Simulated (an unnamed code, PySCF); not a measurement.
# Timings for Na2: PBE, CCSD(T) and more

Na2 has 2 atoms, and is taken here with a charge of −1 and with spin multiplicity 2.

Neighbour distances: Na–Na 3.54 Å. The geometry need not be a minimum. Single points, computed with the unnamed code. Settings: unrestricted. Hardware for each run: 1 thread of an Arm Neoverse V1.

| Method | Basis | Energy (hartree) | Correlation energy (hartree) | Wall time | Notes |
| --- | --- | --- | --- | --- | --- |
| PBE | aug-cc-pVTZ (100 functions) | −324.37922 | – | 45 s |  |
| r²SCAN | aug-cc-pVTZ (100 functions) | −324.54362 | – | 89 s |  |
| HF | aug-cc-pVTZ (100 functions) | −323.73106 | – | 5.0 s |  |
| B3LYP | aug-cc-pVTZ (100 functions) | −324.63789 | – | 58 s |  |
| PBE0 | aug-cc-pVTZ (100 functions) | −324.40654 | – | 49 s |  |
| ωB97M-V | aug-cc-pVTZ (100 functions) | −324.56523 | – | 67 s |  |
| B2PLYP | aug-cc-pVTZ (100 functions) | −324.36480 | – | 68 s | 10 frozen orbitals |
| RPA@PBE | aug-cc-pVTZ (100 functions) | −323.79316 | −0.07762 | 53 s | 10 frozen orbitals |
| CCSD(T) | pcseg-2 (38 functions) | −323.77182 | −0.06514 | 2.0 s | 2 frozen orbitals |

No ratio to PBE/aug-cc-pVTZ is drawn for the higher levels, because of different settings or searches for a lower state. The highest filled level lies above zero in at least one run, where the extra charge is then held only by the finite basis. ⟨S²⟩ of the unrestricted determinant reaches 1.16, against 0.75 for a pure spin state.

Another geometry was used too. Neighbour distances: Na–Na 2.74 Å. Single points, run with PySCF 2.14.0. Settings: def2-TZVPPD (70 functions); unrestricted. Each one ran with 1 thread of an AMD EPYC 9R45 (Zen 5).

| Method | Energy (hartree) | Correlation energy (hartree) | Notes |
| --- | --- | --- | --- |
| PBE | −324.36012 | – |  |
| r²SCAN | −324.52166 | – |  |
| B3LYP | −324.61886 | – |  |
| B2PLYP | −324.44506 | – | 2 frozen orbitals |
| CCSD(T) | −324.07971 | −0.37614 | 2 frozen orbitals |

The highest filled level lies above zero in at least one run, where the extra charge is then held only by the finite basis. ⟨S²⟩ of the unrestricted determinant reaches 1.02, against 0.75 for a pure spin state.

Another geometry was used too. No bond of normal length joins Na and Na, which come within 4.25 Å. The geometry need not be a minimum. Single points, computed with the unnamed code. Each run used 1 thread of an Arm Neoverse V1.

| Method | Basis | Energy (hartree) | Correlation energy (hartree) | Wall time | Notes |
| --- | --- | --- | --- | --- | --- |
| PBE | aug-cc-pVTZ (100 functions) | −324.37648 | – | 37 s | unrestricted |
| CCSDT | def2-mTZVP (28 functions) | −323.89411 | −0.18765 | 83 s | 2 frozen orbitals; restricted open-shell; also forces |

No ratio is drawn from the two times, since the runs differ in settings. The highest filled level lies above zero in at least one run, where the extra charge is then held only by the finite basis. The T1 diagnostic reaches 0.058, so coupled cluster is less dependable here than usual.

The CCSD(T)/def2-TZVPPD run was launched with `OMP_NUM_THREADS=1 python run.py`.

Times are wall-clock times, each measured once on a host shared with other jobs, which makes it rough. The times of the unnamed code are those of a development build of December 2026. Unless noted, its times include a search for a lower state from other starts. Results belong to these settings; their convergence is not shown here.
